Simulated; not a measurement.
# What PBE and HSE06 cost for HfPd3

The system is a crystal of composition HfPd3. A run at the HSE06 level (4 atoms, 6×6×6 k mesh) took 88 s, on 2 threads of an Arm Neoverse V1. Every run below took under five minutes.

Cell: 4 atoms, space group Pm-3m, edges of 4.015 Å, angles of 90°, 16.18 Å³ per atom. Single points with forces and stress, computed with an electronic-structure code. Settings: no spin polarisation. Hardware for each run: 2 threads of an Arm Neoverse V1.

| Method | Basis | k mesh | Gap (eV) | Pressure (GPa) | Wall time | Notes |
| --- | --- | --- | --- | --- | --- | --- |
| PBE | PAW, 420 eV | 8×8×8 | none | 0.0 | 2.9 s |  |
| r²SCAN | PAW, 500 eV | 8×8×8 | none | −4.6 | 9.7 s | also populations and fields on a grid |
| HSE06 | PAW, 420 eV | 6×6×6 | none | −4.4 | 88 s | also populations and fields on a grid |

No ratio to PBE is drawn for r²SCAN or HSE06, since the runs differ in settings.

Starting cell: 4 atoms, space group Pm-3m, edges of 3.962 Å, angles of 90°, 15.55 Å³ per atom. Relaxation of cell and atoms, run with an electronic-structure code. Settings: plane waves to 500 eV with PAW; a 10×10×10 k mesh; no spin polarisation. r²SCAN took 1.9 min on 1 thread of an Arm Neoverse V1. Result: relaxed volume 15.77 Å³/atom, no gap.

The HSE06 run was launched with `dft run input.yaml --threads 2 --pin off --max-ram 2662MiB --backend cpu --events-out ev --progress --plain --runs-dir out`.

Each time is the wall time of a single run on a shared host, where other jobs can slow it. The program was a development build of December 2026, and later builds may differ in speed. Results belong to these settings; their convergence is not shown here.
